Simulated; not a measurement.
# AuBr: results and run times by method

The system is a crystal of composition AuBr. A relaxation of cell and atoms at the r²SCAN level (8 atoms, 6×6×2 k mesh) took 95 s, on 1 thread of an Intel Xeon Platinum 8259CL (Cascade Lake). Every run below took under five minutes.

Starting cell: 8 atoms, space group P4_2/ncm, edges of 4.241, 4.241 and 13.068 Å, angles of 90°, 29.37 Å³ per atom. Relaxations of cell and atoms, computed with an electronic-structure code. Settings: a 6×6×2 k mesh; no spin polarisation.

| Method | Basis | Relaxed volume (Å³/atom) | Gap (eV) | Wall time | Hardware |
| --- | --- | --- | --- | --- | --- |
| PBE | PAW, 420 eV | 33.64 | 1.76 | 1.8 min | 1 thread, Arm Neoverse V2 |
| r²SCAN | PAW, 500 eV | 29.33 | 1.93 | 95 s | 1 thread, Intel Xeon Platinum 8259CL (Cascade Lake) |

No ratio is drawn from the two times, since the runs differ in hardware and settings.

The r²SCAN run was launched with `dft run input.yaml --threads 1 --pin off --max-ram 2560MiB --backend cpu --events-out ev --progress --plain --runs-dir out`.

Times are wall-clock times, each measured once on a shared host, where other jobs can slow it. The times of the program are those of a development build of December 2026. Gaps are read on the k mesh, which can miss the band edges. Results belong to these settings; their convergence is not shown here.
